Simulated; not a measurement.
Timings for C4H6Be: HF and r²SCAN

C4H6Be has 11 atoms, and is taken here as neutral and with spin multiplicity 1. A run at the r²SCAN-D4/def2-SVP level (95 basis functions) needed 0.76 s, on 2 threads of an Intel Xeon 6975P-C (Granite Rapids). Every run below took under ten seconds.

Neighbour distances: C–C 1.25 to 1.47 Å, Be–C 1.79 to 1.92 Å, C–H 1.08 to 1.09 Å, Be–H 1.27 Å. Single points, computed with an electronic-structure code. Each one ran with 2 threads of an Intel Xeon 6975P-C (Granite Rapids).

Method     Basis                    Energy (hartree)  Wall time  Notes
r²SCAN-D4  def2-SVP (95 functions)  −170.46739        0.76 s     no search from other starts
HF         STO-3G (31 functions)    −167.45745        0.10 s

No ratio is drawn from the two times, since the runs differ in settings.

The r²SCAN-D4/def2-SVP run was launched with:
    dft run input.yaml --threads 2 --pin off --max-ram 4350MiB --events-out events.jsonl --progress --plain --runs-dir runs

Times are wall-clock times, each measured once on a shared host, where other jobs can slow it. The times of the program are those of a development build of December 2026. Unless noted, its times include a search for a lower state from other starts. The results hold for the settings shown, and need not be converged.
